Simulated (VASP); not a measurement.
# The cost of calculations on Si6C6

The system is a supercell of composition Si6C6. A run at the r²SCAN level (12 atoms, 12×12×2 k mesh) needed 9.5 min in VASP, with 1 MPI rank on an AMD EPYC (Zen 5). Every run below took under ten minutes.

Cell: 12 atoms, edges of 3.097, 3.097 and 15.171 Å, angles of 90°, 90° and 120°, 10.50 Å³ per atom. Single point with forces, stress and fields on a grid, run with VASP 6.6.1. Settings: plane waves to 520 eV with PAW (C, Si); a 12×12×2 k mesh; no spin polarisation. PBE took 2.9 min with 1 MPI rank on an Intel Xeon Platinum 8481C (Sapphire Rapids). Result: gap 1.37 eV, pressure 0.0 GPa.

Another structure of this composition: 12 atoms, edges of 3.081, 3.081 and 15.092 Å, angles of 90°, 90° and 120°, 10.34 Å³ per atom. Single point with forces and stress, run with VASP 6.6.1. Settings: plane waves to 580 eV with PAW (C, Si); a 12×12×2 k mesh; no spin polarisation. r²SCAN took 9.5 min with 1 MPI rank on an AMD EPYC (Zen 5). Result: gap 1.72 eV, pressure −0.4 GPa.

The time of r²SCAN includes a first step with PBE, which took 2.1 min.

Each step of the r²SCAN run was launched with `mpirun -np 1 vasp_std > vasp.out`.

Each time is the wall time of a single run on a host shared with other jobs, which makes it rough. Gaps lie between the cell's highest filled and lowest empty level on the k mesh. Results belong to these settings; their convergence is not shown here.
